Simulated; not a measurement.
# What PBE and r²SCAN cost for Lu2NF3

The system is a crystal of composition Lu2NF3. A run at the r²SCAN level (12 atoms, 6×6×6 k mesh) needed 62 s, on 1 thread of an Intel Xeon Platinum 8488C (Sapphire Rapids).

Cell: 12 atoms, space group P4_2/mcm, edges of 5.484 Å, angles of 90°, 13.75 Å³ per atom. Single points with forces and stress, computed with an electronic-structure code. Settings: a 6×6×6 k mesh; no spin polarisation. Each run used 1 thread of an Intel Xeon Platinum 8488C (Sapphire Rapids).

| Method | Basis | Gap (eV) | Pressure (GPa) | Largest force (eV/Å) | Wall time | Notes |
| --- | --- | --- | --- | --- | --- | --- |
| PBE | PAW, 420 eV | 2.13 | 0.0 | 0.002 | 2.6 min | also bands on a path, DOS, populations and fields on a grid |
| r²SCAN | PAW, 500 eV | 2.51 | −4.3 | 0.029 | 62 s |  |

No ratio is drawn from the two times, since the runs differ in settings.

The r²SCAN run was launched with `dft run input.yaml --threads 1 --pin off --max-ram 2560MiB --backend cpu --events-out ev --progress --plain --runs-dir out`.

Times are wall-clock times, each measured once on a host shared with other jobs, which makes it rough. The program was a development build of December 2026, and later builds may differ in speed. Gaps are read on the k mesh, which can miss the band edges. Results belong to these settings; their convergence is not shown here.
